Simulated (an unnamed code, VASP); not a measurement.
# The cost of calculations on PbTe2

The system is a slab of composition PbTe2. A run at the HSE06 level (3 atoms, 6×6×1 k mesh) needed 39 s in the unnamed code, on one NVIDIA H100 GPU and 2 threads of an AMD EPYC 7R13 (Zen 3).

Cell: 3 atoms, edges of 3.840, 3.840 and 33.478 Å, angles of 90°, 90° and 120°. Single points with forces and stress, computed with the unnamed code. Settings: no spin polarisation.

| Method | Basis | k mesh | Gap (eV) | Largest force (eV/Å) | Wall time | Hardware | Notes |
| --- | --- | --- | --- | --- | --- | --- | --- |
| PBE | PAW, 420 eV | 12×12×1 | none | 0.178 | 15 s | 2 threads, AMD EPYC 7R13 (Zen 3) | also bands on a path and fields on a grid |
| r²SCAN | PAW, 500 eV | 12×12×1 | none | 0.001 | 26 s | 2 threads, AMD EPYC 7R13 (Zen 3) | also bands on a path and fields on a grid |
| HSE06 | PAW, 420 eV | 6×6×1 | none | 0.077 | 39 s | 1 × NVIDIA H100 + 2 threads, AMD EPYC 7R13 (Zen 3) |  |

No ratio to PBE is drawn for r²SCAN or HSE06, since the runs differ in hardware or settings.

The cell is the same as above. Single points with forces and stress, computed with VASP 6.6.1. Settings: a 6×6×1 k mesh; no spin polarisation. Hardware for each run: 1 MPI rank on an Intel Xeon.

| Method | Basis | Gap (eV) | Largest force (eV/Å) |
| --- | --- | --- | --- |
| PBE | PAW (Pb_d, Te), 400 eV | none | 0.235 |
| r²SCAN | PAW (Pb_d, Te), 440 eV | none | 0.048 |
| HSE06 | PAW (Pb_d, Te), 400 eV | none | 0.091 |

Another structure of this composition, at the start: 3 atoms, edges of 4.113, 4.113 and 30.762 Å, angles of 90°, 90° and 120°. Relaxations of the atoms and part of the cell, computed with the unnamed code. Settings: a 6×6×1 k mesh; no spin polarisation. Each run used one NVIDIA H100 GPU and 2 threads of an AMD EPYC 7R13 (Zen 3).

| Method | Basis | Gap (eV) | Wall time |
| --- | --- | --- | --- |
| LDA | PAW, 420 eV | none | 13 s |
| r²SCAN | PAW, 500 eV | none | 33 s |

No ratio is drawn from the two times, since the runs differ in settings.

Another structure of this composition, at the start: 3 atoms, edges of 4.157, 4.157 and 31.793 Å, angles of 90°, 90° and 120°. Relaxation of the atoms and part of the cell, computed with the unnamed code. Settings: plane waves to 420 eV with PAW; a 6×6×1 k mesh; no spin polarisation. HSE06 took 3.4 min on one NVIDIA H100 GPU and 2 threads of an AMD EPYC 7R13 (Zen 3). Result: no gap.

Each step of the HSE06 (VASP) run was launched with `mpirun -np 1 vasp_std > vasp.out`.

Each time is the wall time of a single run on a host shared with other jobs, which makes it rough. Other jobs may have used the GPU too. The unnamed code was a development build of December 2026, and later builds may differ in speed. Results belong to these settings; their convergence is not shown here.
